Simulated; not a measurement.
# Ti5MoSi: results and run times by method

The system is a crystal of composition Ti5MoSi. A run at the r²SCAN level (7 atoms, 8×8×6 k mesh) finished in 25 s, on 1 thread of an Intel Xeon 6975P-C (Granite Rapids). Every run below took under a minute.

Cell: 7 atoms, space group P4/mmm, edges of 4.453, 4.453 and 6.109 Å, angles of 90°, 17.31 Å³ per atom. Single points with forces and stress, computed with an electronic-structure code. Settings: no spin polarisation. Each run used 1 thread of an Intel Xeon 6975P-C (Granite Rapids).

| Method | Basis | k mesh | Gap (eV) | Pressure (GPa) | Largest force (eV/Å) | Wall time |
| --- | --- | --- | --- | --- | --- | --- |
| PBE | PAW, 420 eV | 6×6×4 | none | 0.1 | 0.027 | 6.1 s |
| r²SCAN | PAW, 500 eV | 8×8×6 | none | −0.8 | 0.051 | 25 s |

No cost ratio is given, since the runs differ in settings.

The r²SCAN run was launched with `dft run input.yaml --threads 1 --pin off --max-ram 2560MiB --backend cpu --events-out ev --progress --plain --runs-dir out`.

Each time is the wall time of a single run on a host shared with other jobs, which makes it rough. The program was a development build of December 2026, and later builds may differ in speed. Results belong to these settings; their convergence is not shown here.
